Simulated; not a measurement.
# What PBE and MRCISD+Q cost for BGe2H

BGe2H has 4 atoms, and is taken here with a charge of +1 and with spin multiplicity 2. A run at the MRCISD+Q(9,9)/cc-pVDZ level (73 basis functions) finished in 62 s, on 1 thread of an Arm Neoverse V1. Every run below took under five minutes.

Neighbour distances: B–Ge 1.93 Å, B–H 1.20 Å. Single points, run with an electronic-structure code.

| Method | Basis | Energy (hartree) | Correlation energy (hartree) | Wall time | Hardware | Notes |
| --- | --- | --- | --- | --- | --- | --- |
| PBE | cc-pVTZ (130 functions) | −4178.50216 | – | 39 s | 1 × NVIDIA H100 + 2 threads, AMD EPYC 7R13 (Zen 3) | unrestricted |
| r²SCAN | cc-pVTZ (130 functions) | −4179.12090 | – | 21 s | 1 × NVIDIA H100 + 2 threads, AMD EPYC 7R13 (Zen 3) | unrestricted |
| HF | cc-pVTZ (130 functions) | −4175.74164 | – | 64 s | 1 thread, AMD EPYC 7R13 (Zen 3) | unrestricted |
| B3LYP | cc-pVTZ (130 functions) | −4179.26178 | – | 25 s | 1 × NVIDIA H100 + 2 threads, AMD EPYC 7R13 (Zen 3) | unrestricted |
| PBE0 | cc-pVTZ (130 functions) | −4178.59983 | – | 30 s | 1 × NVIDIA H100 + 2 threads, AMD EPYC 7R13 (Zen 3) | unrestricted |
| ωB97M-V | cc-pVTZ (130 functions) | −4178.92157 | – | 28 s | 1 × NVIDIA H100 + 2 threads, AMD EPYC 7R13 (Zen 3) | unrestricted |
| B2PLYP | cc-pVTZ (130 functions) | −4178.31060 | – | 28 s | 1 × NVIDIA H100 + 2 threads, AMD EPYC 7R13 (Zen 3) | 29 frozen orbitals; unrestricted |
| RPA@PBE | cc-pVTZ (130 functions) | −4176.15391 | −0.49049 | 28 s | 1 × NVIDIA H100 + 2 threads, AMD EPYC 7R13 (Zen 3) | 29 frozen orbitals; unrestricted |
| MRCISD+Q(9,9) | cc-pVDZ (73 functions) | −4175.83713 | – | 62 s | 1 thread, Arm Neoverse V1 | frozen core; restricted open-shell |

No ratio to PBE/cc-pVTZ is drawn for the higher levels, because of different hardware or settings or searches for a lower state. ⟨S²⟩ of the unrestricted determinant reaches 1.34, against 0.75 for a pure spin state.

The MRCISD+Q(9,9)/cc-pVDZ run was launched with `dft run in.yaml --threads 1 --pin off --events-out ev --progress --plain --max-ram 2393MiB`.

Each time is the wall time of a single run on a shared host, where other jobs can slow it. Other jobs may have used the GPU too. The program was a development build of December 2026, and later builds may differ in speed. Unless noted, its times include a search for a lower state from other starts. The results hold for the settings shown, and need not be converged.
